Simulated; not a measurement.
How long does CCSD(T) take for CH5NSi?

CH5NSi has 8 atoms, and is taken here as neutral and with spin multiplicity 1. A run at the CCSD(T)/def2-TZVPP level (174 basis functions) finished in 41 s, on 2 threads of an Arm Neoverse N1. Every run below took under a minute.

Neighbour distances include: Si–N 1.97 Å, Si–C 1.92 Å, C–N 1.49 Å, Si–H 1.53 Å. Single points, computed with an electronic-structure code. Settings: def2-TZVPP (174 functions). Hardware for each run: 2 threads of an Arm Neoverse N1.

Method     Energy (hartree)  Correlation energy (hartree)  HOMO–LUMO gap (eV)  Wall time  Notes
PBE-D4     −385.08337        –                             –                   2.8 s
r²SCAN-D4  −385.26472        –                             –                   5.5 s
B3LYP-D4   −385.38390        –                             –                   3.5 s
PBE0-D4    −385.11896        –                             5.40                3.7 s
ωB97M-V    −385.28433        –                             –                   11 s
CCSD(T)    −384.70722        −0.56045                      –                   41 s       7 frozen orbitals

At the same numerical settings on the same kind of machine, r²SCAN-D4 took about 2.0 times as long as PBE-D4, ωB97M-V about 3.8 times and CCSD(T) about 15 times.

The CCSD(T) run was launched with:
    dft run in.yaml --threads 2 --pin off --events-out ev --progress --plain --max-ram 4352MiB

Each time is the wall time of a single run on a host shared with other jobs, which makes it rough. The times of the program are those of a development build of December 2026. Unless noted, its times include a search for a lower state from other starts. The results hold for the settings shown, and need not be converged.
